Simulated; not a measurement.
Timings for CH6OSeSi: BLYP, CCSD(T) and more

CH6OSeSi (SMILES C[SiH](O)[SeH]) has 10 atoms, and is taken here as neutral and with spin multiplicity 1. A run at the CCSD(T)/def2-TZVPP level (236 basis functions) finished in 33 s, on 4 threads of an Intel Xeon 6975P-C (Granite Rapids).

Neighbour distances include: Si–Se 2.29 Å, Si–O 1.65 Å, Si–C 1.85 Å, Se–H 1.47 Å. Single points, run with an electronic-structure code. Each one ran with 4 threads of an Intel Xeon 6975P-C (Granite Rapids).

Method      Basis                       Energy (hartree)  Correlation energy (hartree)  HOMO–LUMO gap (eV)  Dipole (D)  Wall time  Notes
BLYP-D4     def2-TZVPP (236 functions)  −2808.14576       –                             5.14                –           1.1 s
revPBE-D4   def2-TZVPP (236 functions)  −2807.86159       –                             5.28                –           1.3 s
B97M-V      def2-TZVPP (236 functions)  −2807.60678       –                             5.79                –           3.8 s
r²SCAN-D4   def2-TZVPP (236 functions)  −2808.04381       –                             5.86                0.70        2.3 s      also forces
HSE06-D4    def2-TZVPP (236 functions)  −2807.59956       –                             6.53                –           1.8 s
PBE0-D4     def2-TZVPP (236 functions)  −2807.60968       –                             7.30                –           1.6 s
r²SCANh-D4  def2-TZVPP (236 functions)  −2808.03368       –                             6.60                –           2.4 s
PBE-QIDH    def2-TZVPP (236 functions)  −2807.18926       –                             –                   –           2.8 s      16 frozen orbitals
MP2         def2-QZVPP (453 functions)  −2806.38544       −1.16370                      –                   –           12 s       16 frozen orbitals
RPA@PBE     def2-TZVPP (236 functions)  −2806.42380       −1.31964                      –                   –           2.5 s      16 frozen orbitals
CCSD(T)     def2-TZVPP (236 functions)  −2806.04407       −0.88459                      –                   –           33 s       16 frozen orbitals

On like hardware and at like settings, PBE-QIDH/def2-TZVPP took about 2.4 times as long as BLYP-D4/def2-TZVPP, RPA@PBE/def2-TZVPP about 2.2 times and CCSD(T)/def2-TZVPP about 28 times. No ratio to BLYP-D4/def2-TZVPP is drawn for r²SCAN-D4/def2-TZVPP or MP2/def2-QZVPP, since the runs differ in settings.

The CCSD(T)/def2-TZVPP run was launched with:
    dft run in.yaml --threads 4 --pin off --events-out ev --progress --plain --max-ram 10444MiB

Each time is the wall time of a single run on a shared host, where other jobs can slow it. The program was a development build of December 2026, and later builds may differ in speed. Unless noted, its times include a search for a lower state from other starts. The results hold for the settings shown, and need not be converged.
